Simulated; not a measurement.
# C3H9N6Ti: results and run times by method

C3H9N6Ti has 19 atoms, and is taken here with a charge of +1 and with spin multiplicity 3, which need not be its ground state. A run at the PBE0-D4/def2-TZVP level (378 basis functions) finished in 3.5 min, on 4 threads of an Arm Neoverse V2.

Neighbour distances include: Ti–N 2.08 to 2.15 Å, Ti–C 2.48 to 2.54 Å, C–N 1.32 to 1.33 Å, N–H 1.01 to 1.02 Å. Single points, run with an electronic-structure code. Settings: def2-TZVP (378 functions); unrestricted; no search from other starts. Each one ran with 4 threads of an Arm Neoverse V2.

| Method | Energy (hartree) | Wall time | Notes |
| --- | --- | --- | --- |
| PBE-D4 | −1297.01556 | 14 s | started from an earlier run |
| PBE0-D4 | −1297.02897 | 3.5 min |  |
| r²SCANh-D4 | −1297.43446 | 2.5 min | started from an earlier run |

No ratio to PBE-D4 is drawn for PBE0-D4 or r²SCANh-D4, because of different settings or a start from an earlier run.

The PBE0-D4 run was launched with `dft run in.yaml --threads 4 --pin off --events-out ev --progress --plain --max-ram 6963MiB`.

Each time is the wall time of a single run on a host shared with other jobs, which makes it rough. The times of the program are those of a development build of December 2026. Results belong to these settings; their convergence is not shown here.
